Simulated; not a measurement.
# The cost of calculations on InH4

InH4 has 5 atoms, and is taken here with a charge of +1 and with spin multiplicity 5, which need not be its ground state. A run at the CCSDT(Q)/def2-TZVPP level (106 basis functions) needed 9.0 s, on one NVIDIA H100 GPU and 2 threads of an AMD EPYC 7R13 (Zen 3). Every run below took under ten minutes.

Neighbour distances: In–H 1.80 Å. Single points, computed with an electronic-structure code. Settings: core potential.

| Method | Basis | Energy (hartree) | Correlation energy (hartree) | Wall time | Hardware | Notes |
| --- | --- | --- | --- | --- | --- | --- |
| PBE | def2-TZVPP (106 functions) | −191.81486 | – | 5.5 s | 1 × NVIDIA H100 + 2 threads, AMD EPYC 7R13 (Zen 3) | unrestricted |
| r²SCAN | def2-TZVPP (106 functions) | −191.89099 | – | 3.1 s | 1 × NVIDIA H100 + 2 threads, AMD EPYC 7R13 (Zen 3) | unrestricted |
| HF | def2-TZVPP (106 functions) | −190.85045 | – | 5.0 s | 1 thread, AMD EPYC 7R13 (Zen 3) | unrestricted |
| B3LYP | def2-TZVPP (106 functions) | −191.88580 | – | 3.3 s | 1 × NVIDIA H100 + 2 threads, AMD EPYC 7R13 (Zen 3) | unrestricted |
| PBE0 | def2-TZVPP (106 functions) | −191.81000 | – | 3.0 s | 1 × NVIDIA H100 + 2 threads, AMD EPYC 7R13 (Zen 3) | unrestricted |
| ωB97M-V | def2-TZVPP (106 functions) | −191.71445 | – | 6.5 s | 1 × NVIDIA H100 + 2 threads, AMD EPYC 7R13 (Zen 3) | unrestricted |
| PBE-QIDH | def2-TZVPP (106 functions) | −191.50901 | – | 8.0 s | 1 × NVIDIA H100 + 2 threads, AMD EPYC 7R13 (Zen 3) | 9 frozen orbitals; unrestricted |
| MP2 | def2-mTZVP (48 functions) | −190.93758 | −0.09890 | 1.5 s | 1 thread, Arm Neoverse V2 | 4 frozen orbitals; unrestricted |
| RPA@PBE | def2-TZVPP (106 functions) | −191.00758 | −0.18311 | 3.8 s | 1 × NVIDIA H100 + 2 threads, AMD EPYC 7R13 (Zen 3) | 9 frozen orbitals; unrestricted |
| SC-NEVPT2(6,7) | def2-mTZVP (48 functions) | −190.89004 | – | 1.1 s | 1 thread, Arm Neoverse V2 | frozen core; restricted open-shell |
| CCSD(T) | def2-TZVPP (106 functions) | −190.92738 | −0.08373 | 44 s | 1 × NVIDIA H100 + 2 threads, AMD EPYC 7R13 (Zen 3) | 9 frozen orbitals; restricted open-shell |
| CCSD(T) | def2-QZVPP (202 functions) | −190.93326 | −0.08684 | 4.8 min | 1 thread, Arm Neoverse V2 | 9 frozen orbitals; restricted open-shell |
| CCSDT(Q) | def2-TZVPP (106 functions) | −190.92826 | −0.08460 | 9.0 s | 1 × NVIDIA H100 + 2 threads, AMD EPYC 7R13 (Zen 3) | 9 frozen orbitals; restricted open-shell |
| full CI | def2-SVP (46 functions) | −190.90280 | – | 4.9 min | 1 thread, Arm Neoverse V2 | 9 frozen orbitals; restricted open-shell |

No ratio to PBE/def2-TZVPP is drawn for the higher levels, because of different hardware or settings or searches for a lower state. CCSDT(Q)/def2-TZVPP lies 0.88 millihartree below CCSD(T)/def2-TZVPP.

The CCSDT(Q)/def2-TZVPP run was launched with `dft run in.yaml --threads 2 --pin off --events-out ev --progress --plain --max-ram 24576MiB --backend cuda --devices 0, --max-vram 18GiB`.

Each time is the wall time of a single run on a host shared with other jobs, which makes it rough. Other jobs may have used the GPU too. The times of the program are those of a development build of December 2026. Unless noted, its times include a search for a lower state from other starts. Results belong to these settings; their convergence is not shown here.
